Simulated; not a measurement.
What PBE and r²SCAN cost for AgCd3

The system is a crystal of composition AgCd3. A relaxation of cell and atoms at the r²SCAN level (4 atoms, 18×18×6 k mesh) took 1.9 min, on 4 threads of an Arm Neoverse V1.

Starting cell: 4 atoms, space group P-6m2, edges of 3.105, 3.105 and 9.646 Å, angles of 90°, 90° and 120°, 20.14 Å³ per atom. Relaxations of cell and atoms, run with an electronic-structure code. Settings: an 18×18×6 k mesh; no spin polarisation.

Method  Basis        Relaxed volume (Å³/atom)  Gap (eV)  Wall time  Hardware                    Notes
PBE     PAW, 420 eV  20.93                     none      11 min     1 thread, Arm Neoverse N1   also fields on a grid
r²SCAN  PAW, 500 eV  20.07                     none      1.9 min    4 threads, Arm Neoverse V1

No ratio is drawn from the two times, since the runs differ in hardware and settings.

The r²SCAN run was launched with:
    dft run input.yaml --threads 4 --pin off --max-ram 10240MiB --backend cpu --events-out ev --progress --plain --runs-dir out

Times are wall-clock times, each measured once on a shared host, where other jobs can slow it. The times of the program are those of a development build of December 2026. Results belong to these settings; their convergence is not shown here.
